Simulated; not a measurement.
# C12H16Se2Zr at 7 levels of theory: results, times and hardware

C12H16Se2Zr has 31 atoms, and is taken here as neutral and with spin multiplicity 3, which need not be its ground state. A run at the PBE0-D4/def2-TZVP level (604 basis functions) took 16 s, on one NVIDIA H100 GPU and 2 threads of an AMD EPYC 7R13 (Zen 3), building on an earlier run. Every run below took under a minute.

Neighbour distances include: Zr–Se 2.78 to 2.79 Å, Zr–C 2.43 to 2.54 Å, C–Se 1.97 Å, C–C 1.42 to 1.44 Å. Single points, run with an electronic-structure code. Settings: unrestricted; no search from other starts. Each one ran with one NVIDIA H100 GPU and 2 threads of an AMD EPYC 7R13 (Zen 3).

| Method | Basis | Energy (hartree) | Wall time | Notes |
| --- | --- | --- | --- | --- |
| PBE-D4 | def2-TZVP (604 functions) | −5316.04735 | 21 s | density fitting; core potential; started from an earlier run |
| revPBE-D4 | def2-TZVP (604 functions) | −5316.94523 | 24 s | density fitting; core potential; started from an earlier run |
| r²SCAN-D4 | def2-TZVP (604 functions) | −5317.08033 | 25 s | density fitting; core potential; started from an earlier run |
| HF | STO-3G (139 functions) | −8708.71963 | 24 s |  |
| LC-ωPBE | def2-TZVP (604 functions) | −5316.34920 | 33 s | density fitting; core potential; started from an earlier run |
| PBE0-D4 | def2-TZVP (604 functions) | −5316.22997 | 16 s | density fitting; core potential; started from an earlier run |
| r²SCANh-D4 | def2-TZVP (604 functions) | −5317.03926 | 29 s | density fitting; core potential; started from an earlier run |

No ratio to PBE-D4/def2-TZVP is drawn for the higher levels, because of a start from an earlier run. A busy host probably lengthened these runs.

The PBE0-D4/def2-TZVP run was launched with `dft run in.yaml --threads 2 --pin off --events-out ev --progress --plain --max-ram 32768MiB --backend cuda --devices 0, --max-vram 18GiB`.

Each time is the wall time of a single run on a shared host, where other jobs can slow it. Other jobs may have used the GPU too. The program was a development build of December 2026, and later builds may differ in speed. The results hold for the settings shown, and need not be converged.
